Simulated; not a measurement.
# CH6OSi: results and run times by method

CH6OSi has 9 atoms, and is taken here as neutral and with spin multiplicity 1. A run at the CCSD(T)/def2-TZVPP level (188 basis functions) took 38 s, on 2 threads of an Arm Neoverse V1. Every run below took under a minute.

Neighbour distances include: Si–O 1.65 Å, C–O 1.41 Å, Si–H 1.53 Å, C–H 1.09 to 1.10 Å. No bond of normal length joins CH4OSi and H2, which come within 2.40 Å. Single points, computed with an electronic-structure code. Each run used 2 threads of an Arm Neoverse V1.

| Method | Basis | Energy (hartree) | Correlation energy (hartree) | HOMO–LUMO gap (eV) | Wall time | Notes |
| --- | --- | --- | --- | --- | --- | --- |
| BLYP-D4 | def2-TZVPP (188 functions) | −406.40765 | – | – | 1.7 s |  |
| PBE-D4 | def2-TZVPP (188 functions) | −406.14401 | – | – | 1.7 s |  |
| B97M-V | def2-TZVPP (188 functions) | −406.33436 | – | – | 7.5 s |  |
| r²SCAN-D4 | def2-TZVPP (188 functions) | −406.33678 | – | – | 3.5 s |  |
| HF | STO-3G (25 functions) | −400.24644 | – | – | 0.10 s |  |
| B3LYP-D4 | def2-TZVPP (188 functions) | −406.47366 | – | – | 2.4 s |  |
| PBE0-D4 | def2-TZVPP (188 functions) | −406.17637 | – | 4.79 | 2.4 s |  |
| ωB97M-V | def2-TZVPP (188 functions) | −406.35562 | – | – | 7.5 s |  |
| B2PLYP | def2-TZVPP (188 functions) | −406.22198 | – | – | 4.0 s | 7 frozen orbitals |
| MP2 | def2-QZVPP (364 functions) | −405.76302 | −0.59102 | – | 16 s | 7 frozen orbitals |
| RPA@PBE | def2-TZVPP (188 functions) | −406.06524 | −0.95029 | – | 4.6 s | 7 frozen orbitals |
| CCSD(T) | def2-TZVPP (188 functions) | −405.76825 | −0.61161 | – | 38 s | 7 frozen orbitals |

On like hardware and at like settings, B2PLYP/def2-TZVPP took about 2.3 times as long as PBE-D4/def2-TZVPP, RPA@PBE/def2-TZVPP about 2.7 times and CCSD(T)/def2-TZVPP about 22 times. No ratio to PBE-D4/def2-TZVPP is drawn for MP2/def2-QZVPP, since the runs differ in settings.

The CCSD(T)/def2-TZVPP run was launched with `dft run in.yaml --threads 2 --pin off --events-out ev --progress --plain --max-ram 4352MiB`.

Each time is the wall time of a single run on a host shared with other jobs, which makes it rough. The program was a development build of December 2026, and later builds may differ in speed. Unless noted, its times include a search for a lower state from other starts. The results hold for the settings shown, and need not be converged.
